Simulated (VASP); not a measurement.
# The cost of calculations on CdCl2

The system is CdCl2 in a periodic box. A run at the r²SCAN0 level (3 atoms, 1×1×1 k mesh) needed 9.0 min in VASP, with 1 MPI rank on an Intel Xeon 6975P-C (Granite Rapids).

Cell: 3 atoms, edges of 13.000, 12.000 and 11.000 Å, angles of 90°. Single points with forces and stress, run with VASP 6.6.1. Settings: plane waves to 520 eV with PAW (Cd, Cl); a 1×1×1 k mesh; no spin polarisation. Each run used 1 MPI rank on an Intel Xeon 6975P-C (Granite Rapids).

| Method | Gap (eV) | Largest force (eV/Å) | Wall time | Notes |
| --- | --- | --- | --- | --- |
| PBE | 4.49 | 0.242 | 94 s | also fields on a grid |
| r²SCAN0 | 7.08 | 0.011 | 9.0 min |  |

No ratio is drawn from the two times, since the runs differ in settings. The gap is 2.59 eV wider with r²SCAN0 than with PBE. The time of r²SCAN0 includes a first step with PBE, which took 67 s.

The starting cell is the same as above. Relaxation of the atoms, run with VASP 6.6.1. Settings: plane waves to 520 eV with PAW (Cd, Cl); a 1×1×1 k mesh; no spin polarisation. SCAN took 36 min with 1 MPI rank on an Intel Xeon 6975P-C (Granite Rapids). Result: gap 5.00 eV.

Each step of the r²SCAN0 run was launched with `mpirun -np 1 vasp_gam > vasp.out`.

Each time is the wall time of a single run on a host shared with other jobs, which makes it rough. Gaps lie between the cell's highest filled and lowest empty level on the k mesh. The results hold for the settings shown, and need not be converged.
